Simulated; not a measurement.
CuIn63P64: results and run times by method

The system is a supercell of composition CuIn63P64 with a charge of −2 per cell. A run at the HSE06 level (128 atoms, 1×1×1 shifted k mesh) finished in 2.7 min, on one NVIDIA GB200 GPU and 8 threads of an Arm Neoverse V2. Every run below took under five minutes.

Cell: 128 atoms, edges of 16.626 Å, angles of 60°, 25.39 Å³ per atom. Single point with forces, populations and analysis of states, computed with an electronic-structure code. Settings: plane waves to 420 eV with PAW; a 1×1×1 shifted k mesh; no spin polarisation; symmetry off. HSE06 took 2.7 min on one NVIDIA GB200 GPU and 8 threads of an Arm Neoverse V2. Result: largest force 0.458 eV/Å.

At one k point in this cell, the results of HSE06 may be off.

Starting cell: 128 atoms, edges of 16.626 Å, angles of 60°, 25.39 Å³ per atom. Its atoms' positions may differ from those above. Relaxation of the atoms, run with an electronic-structure code. Further output: populations. Settings: plane waves to 420 eV with PAW; a 1×1×1 shifted k mesh; no spin polarisation; symmetry off. PBEsol took 14 s on one NVIDIA GB200 GPU and 8 threads of an Arm Neoverse V2. Result: gap 0.84 eV.

The HSE06 run was launched with:
    dft run in.yaml --threads 8 --pin off --max-ram 118750MiB --runs-dir r --events-out ev --progress --plain --backend cuda --devices 0, --max-vram 170GiB

Each time is the wall time of a single run on a host shared with other jobs, which makes it rough. Other jobs may have used the GPU too. The times of the program are those of a development build of December 2026. Gaps lie between the cell's highest filled and lowest empty level on the k mesh. Results belong to these settings; their convergence is not shown here.
